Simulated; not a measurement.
# How long does CCSD(T) take for CH8Ge2O2?

CH8Ge2O2 (SMILES [OH][GeH2][CH2][GeH2][OH]) has 13 atoms, and is taken here as neutral and with spin multiplicity 1. A run at the CCSD(T)/def2-TZVPP level (301 basis functions) finished in 15 s, on one NVIDIA H100 GPU and 2 threads of an AMD EPYC 7R13 (Zen 3). Every run below took under a minute.

Neighbour distances include: Ge–O 1.77 to 1.80 Å, Ge–C 1.94 to 1.96 Å, Ge–H 1.54 to 1.55 Å, O–H 0.96 to 0.97 Å. Single points, run with an electronic-structure code. Each one ran with one NVIDIA H100 GPU and 2 threads of an AMD EPYC 7R13 (Zen 3).

| Method | Basis | Energy (hartree) | Correlation energy (hartree) | HOMO–LUMO gap (eV) | Dipole (D) | Wall time | Notes |
| --- | --- | --- | --- | --- | --- | --- | --- |
| PBE-D4 | def2-TZVPP (301 functions) | −4346.66421 | – | 5.42 | 3.08 | 11 s | also forces |
| r²SCAN-D4 | def2-TZVPP (301 functions) | −4347.39863 | – | 6.19 | 3.19 | 12 s | also forces |
| B3LYP-D4 | def2-TZVPP (301 functions) | −4347.62711 | – | 7.30 | 3.28 | 14 s | also forces |
| PBE0-D4 | def2-TZVPP (301 functions) | −4346.78347 | – | 7.84 | – | 14 s |  |
| ωB97X-V | def2-TZVPP (301 functions) | −4347.07287 | – | 12.24 | – | 16 s |  |
| B2PLYP | def2-TZVPP (301 functions) | −4346.63858 | – | – | – | 10 s | 21 frozen orbitals |
| MP2 | def2-QZVPP (589 functions) | −4344.98317 | −1.76417 | – | – | 13 s | 21 frozen orbitals |
| CCSD(T) | def2-TZVPP (301 functions) | −4344.38234 | −1.25668 | – | – | 15 s | 21 frozen orbitals |

No ratio to PBE-D4/def2-TZVPP is drawn for the higher levels, because of different settings or a GPU on a shared host. A busy host probably lengthened these runs.

The CCSD(T)/def2-TZVPP run was launched with `dft run in.yaml --threads 2 --pin off --events-out ev --progress --plain --max-ram 32768MiB --backend cuda --devices 0, --max-vram 18GiB`.

Each time is the wall time of a single run on a shared host, where other jobs can slow it. Other jobs may have used the GPU too. The program was a development build of December 2026, and later builds may differ in speed. Unless noted, its times include a search for a lower state from other starts. The results hold for the settings shown, and need not be converged.
